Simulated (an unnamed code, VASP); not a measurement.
# Al12 at 3 levels of theory: results, times and hardware

The system is a slab of composition Al12. A run at the r²SCAN-D3(BJ) level (12 atoms, 6×6×1 k mesh) needed 9.4 min in VASP, with 1 MPI rank on an Intel Xeon.

Cell: 12 atoms, edges of 5.632, 5.632 and 21.599 Å, angles of 90°, 90° and 120°. Single points with forces and stress, computed with VASP 6.6.1. Settings: a 6×6×1 k mesh; no spin polarisation.
- PBE-D3(BJ) (plane waves to 520 eV with PAW (Al)): 8.8 min with 1 MPI rank on an Intel Xeon 6975P-C (Granite Rapids); no gap, largest force 0.011 eV/Å
- r²SCAN-D3(BJ) (plane waves to 440 eV with PAW (Al)): 9.4 min with 1 MPI rank on an Intel Xeon; no gap, largest force 0.075 eV/Å

No ratio is drawn from the two times, since the runs differ in hardware and settings. The time of r²SCAN-D3(BJ) includes a first step with PBE, which took 2.9 min.

Another structure of this composition: 12 atoms, edges of 5.510, 5.510 and 24.648 Å, angles of 90°, 90° and 120°. Single points with forces, run with the unnamed code. Settings: plane waves to 500 eV with PAW (an earlier set); a 9×9×1 k mesh; no spin polarisation.
- r²SCAN (also fields on a grid): no gap, largest force 0.123 eV/Å
- r²SCAN: no gap, largest force 0.123 eV/Å

Each step of the r²SCAN-D3(BJ) run was launched with `mpirun -np 1 vasp_std > vasp.out`.

Times are wall-clock times, each measured once on a shared host, where other jobs can slow it. The results hold for the settings shown, and need not be converged.
